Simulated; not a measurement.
Timings for BSi128C127: PBE, HSE06 and more

The system is a supercell of composition BSi128C127 with a charge of −1 per cell. A run at the HSE06 level (256 atoms, 1×1×1 shifted k mesh) took 2.7 min, on one NVIDIA H100 GPU and 11 threads of an AMD EPYC 7R13 (Zen 3). Every run below took under ten minutes.

Cell: 256 atoms, edges of 12.312, 10.663 and 20.152 Å, angles of 90°, 10.33 Å³ per atom. Single points with forces, populations and analysis of states, computed with an electronic-structure code. Settings: a 1×1×1 shifted k mesh; no spin polarisation; symmetry off.

Method  Basis        Gap (eV)  Largest force (eV/Å)  Wall time  Hardware
LDA     PAW, 420 eV  2.22      0.038                 15 s       1 × NVIDIA H100 + 4 threads, AMD EPYC 7R13 (Zen 3)
PBE     PAW, 420 eV  2.27      0.056                 15 s       1 × NVIDIA H100 + 4 threads, AMD EPYC 7R13 (Zen 3)
r²SCAN  PAW, 500 eV  2.63      0.074                 23 s       1 × NVIDIA H100 + 4 threads, AMD EPYC 7R13 (Zen 3)
HSE06   PAW, 420 eV  3.18      0.036                 2.7 min    1 × NVIDIA H100 + 11 threads, AMD EPYC 7R13 (Zen 3)
PBE0    PAW, 420 eV  3.91      0.038                 5.3 min    1 × NVIDIA H100 + 4 threads, AMD EPYC 7R13 (Zen 3)

No ratio to PBE is drawn for r²SCAN, HSE06 or PBE0, because of different hardware or settings or a GPU on a shared host. The gap is 0.91 eV wider with HSE06 than with PBE.

The HSE06 run was launched with:
    dft run in.yaml --threads 11 --pin off --max-ram 112100MiB --runs-dir r --events-out ev --progress --plain --backend cuda --devices 0, --max-vram 75GiB

Times are wall-clock times, each measured once on a host shared with other jobs, which makes it rough. Other jobs may have used the GPU too. The program was a development build of December 2026, and later builds may differ in speed. Gaps lie between the cell's highest filled and lowest empty level on the k mesh. The results hold for the settings shown, and need not be converged.
